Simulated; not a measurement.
What PBE and CCSD(T) cost for BNH4F2

BNH4F2 has 8 atoms, and is taken here as neutral and with spin multiplicity 1. A run at the CCSD(T)/def2-TZVPP level (180 basis functions) finished in 51 s, on 2 threads of an Arm Neoverse V2.

Neighbour distances: B–F 1.33 Å, B–N 1.39 Å, N–H 1.00 Å, H–H 0.75 Å. No bond of normal length joins BNH2F2 and H2, which come within 3.06 Å. Single points, run with an electronic-structure code. Each run used 2 threads of an Arm Neoverse V2.

Method     Basis                       Energy (hartree)  Correlation energy (hartree)  HOMO–LUMO gap (eV)  Wall time  Notes
BLYP-D4    def2-TZVPP (180 functions)  −281.92505        –                             –                   1.4 s
PBE-D4     def2-TZVPP (180 functions)  −281.66274        –                             –                   1.3 s
B97M-V     def2-TZVPP (180 functions)  −281.89441        –                             –                   7.0 s
r²SCAN-D4  def2-TZVPP (180 functions)  −281.83623        –                             –                   2.6 s
HF         STO-3G (24 functions)       −276.62442        –                             –                   0.10 s
B3LYP-D4   def2-TZVPP (180 functions)  −281.98411        –                             –                   1.8 s
PBE0-D4    def2-TZVPP (180 functions)  −281.67413        –                             9.35                1.8 s
ωB97M-V    def2-TZVPP (180 functions)  −281.87740        –                             –                   5.5 s
PBE-QIDH   def2-TZVPP (180 functions)  −281.64207        –                             –                   3.2 s      4 frozen orbitals
MP2        def2-QZVPP (348 functions)  −281.53844        −0.90663                      –                   9.5 s      4 frozen orbitals
RPA@PBE    def2-TZVPP (180 functions)  −281.87080        −1.29673                      –                   3.3 s      4 frozen orbitals
CCSD(T)    def2-TZVPP (180 functions)  −281.49670        −0.87822                      –                   51 s       4 frozen orbitals

On like hardware and at like settings, PBE-QIDH/def2-TZVPP took about 2.5 times as long as PBE-D4/def2-TZVPP, RPA@PBE/def2-TZVPP about 2.5 times and CCSD(T)/def2-TZVPP about 39 times. No ratio to PBE-D4/def2-TZVPP is drawn for MP2/def2-QZVPP, since the runs differ in settings.

The CCSD(T)/def2-TZVPP run was launched with:
    dft run in.yaml --threads 2 --pin off --events-out ev --progress --plain --max-ram 4352MiB

Times are wall-clock times, each measured once on a host shared with other jobs, which makes it rough. The program was a development build of December 2026, and later builds may differ in speed. Unless noted, its times include a search for a lower state from other starts. Results belong to these settings; their convergence is not shown here.
